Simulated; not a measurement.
# Ti4: results and run times by method

Ti4 has 4 atoms, and is taken here with a charge of −1 and with spin multiplicity 2. A run at the PBE0-D4/def2-TZVPD level (192 basis functions) finished in 42 s, on 4 threads of an Intel Xeon 6975P-C (Granite Rapids). Every run below took under a minute.

Neighbour distances: Ti–Ti 2.47 to 2.48 Å. Single points, run with an electronic-structure code. Settings: def2-TZVPD (192 functions); unrestricted; no search from other starts. Hardware for each run: 4 threads of an Intel Xeon 6975P-C (Granite Rapids).

| Method | Energy (hartree) | Wall time | Notes |
| --- | --- | --- | --- |
| PBE-D4 | −3396.83335 | 14 s | started from an earlier run |
| r²SCAN-D4 | −3397.53062 | 32 s | started from an earlier run |
| PBE0-D4 | −3396.79276 | 42 s |  |

No ratio to PBE-D4 is drawn for r²SCAN-D4 or PBE0-D4, because of different settings or a start from an earlier run. The highest filled level lies above zero in at least one run, where the extra charge is then held only by the finite basis. ⟨S²⟩ of the unrestricted determinant reaches 4.04, against 0.75 for a pure spin state.

The PBE0-D4 run was launched with `dft run in.yaml --threads 4 --pin off --events-out ev --progress --plain --max-ram 8704MiB`.

Times are wall-clock times, each measured once on a shared host, where other jobs can slow it. The program was a development build of December 2026, and later builds may differ in speed. The results hold for the settings shown, and need not be converged.
